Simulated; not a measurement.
# Timings for Zn2F3: PBE, PBE0 and more

Zn2F3 has 5 atoms, and is taken here with a charge of −1 and with spin multiplicity 1. A run at the PBE0-D4/def2-TZVPD level (222 basis functions) took 4.5 s, on 4 threads of an Arm Neoverse V1. Every run below took under ten seconds.

Neighbour distances: Zn–Zn 2.93 Å, Zn–F 1.75 to 1.97 Å. Single points, run with an electronic-structure code. Settings: def2-TZVPD (222 functions); no search from other starts. Each run used 4 threads of an Arm Neoverse V1.

| Method | Energy (hartree) | HOMO–LUMO gap (eV) | Wall time | Notes |
| --- | --- | --- | --- | --- |
| PBE-D4 | −3857.82339 | 1.52 | 2.8 s | started from an earlier run |
| r²SCAN-D4 | −3858.48847 | 1.77 | 6.5 s | started from an earlier run |
| PBE0-D4 | −3857.84844 | 2.64 | 4.5 s |  |

No ratio to PBE-D4 is drawn for r²SCAN-D4 or PBE0-D4, because of different settings or a start from an earlier run. The highest filled level lies above zero in at least one run, where the extra charge is then held only by the finite basis.

The PBE0-D4 run was launched with `dft run in.yaml --threads 4 --pin off --events-out ev --progress --plain --max-ram 4787MiB`.

Each time is the wall time of a single run on a shared host, where other jobs can slow it. The program was a development build of December 2026, and later builds may differ in speed. The results hold for the settings shown, and need not be converged.
